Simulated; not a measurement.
NbH2O4: results and run times by method

NbH2O4 has 7 atoms, and is taken here with a charge of −1 and with spin multiplicity 1. A run at the CCSD(T)/def2-SVPD level (142 basis functions) needed 36 s, on 4 threads of an Arm Neoverse V2, building on an earlier run. Every run below took under a minute.

Neighbour distances: Nb–O 1.77 to 2.00 Å, O–H 0.96 Å. Single points, computed with an electronic-structure code. Settings: no search from other starts; core potential; started from an earlier run. Hardware for each run: 4 threads of an Arm Neoverse V2.

Method     Basis                       Energy (hartree)  Correlation energy (hartree)  HOMO–LUMO gap (eV)  Wall time  Notes
LDA        def2-TZVPD (218 functions)  −357.29155        –                             3.90                1.1 s
PBE-D4     def2-TZVPD (218 functions)  −359.25645        –                             3.73                2.3 s      also forces
r²SCAN-D4  def2-TZVPD (218 functions)  −359.41741        –                             4.54                3.8 s
HF         def2-TZVPD (218 functions)  −357.35375        –                             10.85               1.3 s
B3LYP-D4   def2-TZVPD (218 functions)  −359.55239        –                             5.31                3.1 s
HSE06-D4   def2-TZVPD (218 functions)  −359.17013        –                             5.08                2.8 s
PBE0-D4    def2-TZVPD (218 functions)  −359.18428        –                             5.78                2.8 s
PBE-QIDH   def2-TZVPD (218 functions)  −359.06423        –                             –                   5.5 s      4 frozen orbitals
MP2        def2-TZVPD (218 functions)  −358.77786        −1.42410                      –                   3.0 s      4 frozen orbitals
RPA@PBE    def2-TZVPD (218 functions)  −359.29922        −2.03744                      –                   5.5 s      4 frozen orbitals
CCSD(T)    def2-SVPD (142 functions)   −358.19339        −1.20588                      –                   36 s       4 frozen orbitals

No ratio to PBE-D4/def2-TZVPD is drawn for the higher levels, since the runs differ in settings.

The CCSD(T)/def2-SVPD run was launched with:
    dft run in.yaml --threads 4 --pin off --events-out ev --progress --plain --max-ram 3916MiB

Each time is the wall time of a single run on a host shared with other jobs, which makes it rough. The program was a development build of December 2026, and later builds may differ in speed. The results hold for the settings shown, and need not be converged.
